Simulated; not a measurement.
Timings for SnH6SeS: PBE, CCSD(T) and more

SnH6SeS has 9 atoms, and is taken here as neutral and with spin multiplicity 1. A run at the CCSD(T)/def2-TZVPP level (224 basis functions) finished in 83 s, on 8 threads of an Arm Neoverse V2. Every run below took under five minutes.

Neighbour distances: Sn–S 2.42 Å, Sn–H 1.70 to 1.71 Å, Se–H 1.47 Å, S–H 1.34 Å. No bond of normal length joins SnH4S and H2Se, which come within 2.73 Å. The geometry need not be a minimum. Single points, run with an electronic-structure code. Settings: core potential. Each one ran with 8 threads of an Arm Neoverse V2.

Method     Basis                       Energy (hartree)  Correlation energy (hartree)  HOMO–LUMO gap (eV)  Wall time  Notes
BLYP-D4    def2-TZVPP (224 functions)  −3017.64054       –                             –                   1.1 s
PBE-D4     def2-TZVPP (224 functions)  −3017.11885       –                             –                   1.1 s
B97M-V     def2-TZVPP (224 functions)  −3017.13106       –                             –                   4.4 s
r²SCAN-D4  def2-TZVPP (224 functions)  −3017.70204       –                             –                   2.1 s
B3LYP-D4   def2-TZVPP (224 functions)  −3017.80977       –                             –                   1.4 s
PBE0-D4    def2-TZVPP (224 functions)  −3017.24469       –                             6.31                1.7 s
ωB97M-V    def2-TZVPP (224 functions)  −3017.43404       –                             –                   4.5 s
PBE-QIDH   def2-TZVPP (224 functions)  −3016.64132       –                             –                   2.8 s      18 frozen orbitals
MP2        def2-QZVPP (421 functions)  −3015.63572       −1.34434                      –                   9.0 s      18 frozen orbitals
RPA@PBE    def2-TZVPP (224 functions)  −3015.46679       −1.29199                      –                   2.7 s      18 frozen orbitals
CCSD(T)    def2-TZVPP (224 functions)  −3015.11102       −0.88065                      –                   83 s       18 frozen orbitals

At the same numerical settings on the same kind of machine, PBE-QIDH/def2-TZVPP took about 2.6 times as long as PBE-D4/def2-TZVPP, RPA@PBE/def2-TZVPP about 2.5 times and CCSD(T)/def2-TZVPP about 79 times. No ratio to PBE-D4/def2-TZVPP is drawn for MP2/def2-QZVPP, since the runs differ in settings.

The CCSD(T)/def2-TZVPP run was launched with:
    dft run in.yaml --threads 8 --pin off --events-out ev --progress --plain --max-ram 19148MiB

Each time is the wall time of a single run on a host shared with other jobs, which makes it rough. The times of the program are those of a development build of December 2026. Unless noted, its times include a search for a lower state from other starts. The results hold for the settings shown, and need not be converged.
